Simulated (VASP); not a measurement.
SiAs3: results and run times by method

The system is a crystal of composition SiAs3. A relaxation of cell and atoms at the r²SCAN level (4 atoms, 12×12×12 k mesh) finished in 11 min in VASP, with 1 MPI rank on an AMD EPYC (Zen 5).

Starting cell: 4 atoms, space group Pm-3m, edges of 4.227 Å, angles of 90°, 18.88 Å³ per atom. Relaxations of cell and atoms, run with VASP 6.6.1. Settings: plane waves to 600 eV with PAW (As, Si); a 12×12×12 k mesh; no spin polarisation.

Method  Relaxed volume (Å³/atom)  Gap (eV)  Wall time  Hardware
PBE     18.56                     none      4.7 min    1 MPI rank, virtual AMD Turin
r²SCAN  18.34                     none      11 min     1 MPI rank, AMD EPYC (Zen 5)

No cost ratio is given, since the runs differ in hardware and settings. The cell relaxes to 18.34 Å³ per atom with r²SCAN, against 18.56 with PBE. The time of r²SCAN includes a first step with PBE, which took 39 s. A busy host probably lengthened the run of PBE.

Each step of the r²SCAN run was launched with:
    mpirun -np 1 vasp_std > vasp.out

Times are wall-clock times, each measured once on a shared host, where other jobs can slow it. The results hold for the settings shown, and need not be converged.
